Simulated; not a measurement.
# Timings for GaTeO3: PBE and r²SCAN

The system is a crystal of composition GaTeO3. A run at the r²SCAN level (10 atoms, 6×6×6 k mesh) needed 94 s, on 1 thread of an AMD EPYC (Zen 3). Every run below took under ten minutes.

Cell: 10 atoms, space group R-3, edges of 6.874 Å, angles of 42.8°, 13.61 Å³ per atom. Single points with forces and stress, computed with an electronic-structure code. Settings: a 6×6×6 k mesh; no spin polarisation. Hardware for each run: 1 thread of an AMD EPYC (Zen 3).
- PBE (plane waves to 420 eV with PAW; also bands on a path, DOS, Bader charges and populations): 8.0 min; no gap, pressure 0.0 GPa, largest force 0.002 eV/Å
- r²SCAN (plane waves to 500 eV with PAW): 94 s; no gap, pressure −6.4 GPa, largest force 0.523 eV/Å

No ratio is drawn from the two times, since the runs differ in settings.

The r²SCAN run was launched with `dft run input.yaml --threads 1 --pin off --max-ram 2560MiB --backend cpu --events-out ev --progress --plain --runs-dir out`.

Times are wall-clock times, each measured once on a host shared with other jobs, which makes it rough. The times of the program are those of a development build of December 2026. The results hold for the settings shown, and need not be converged.
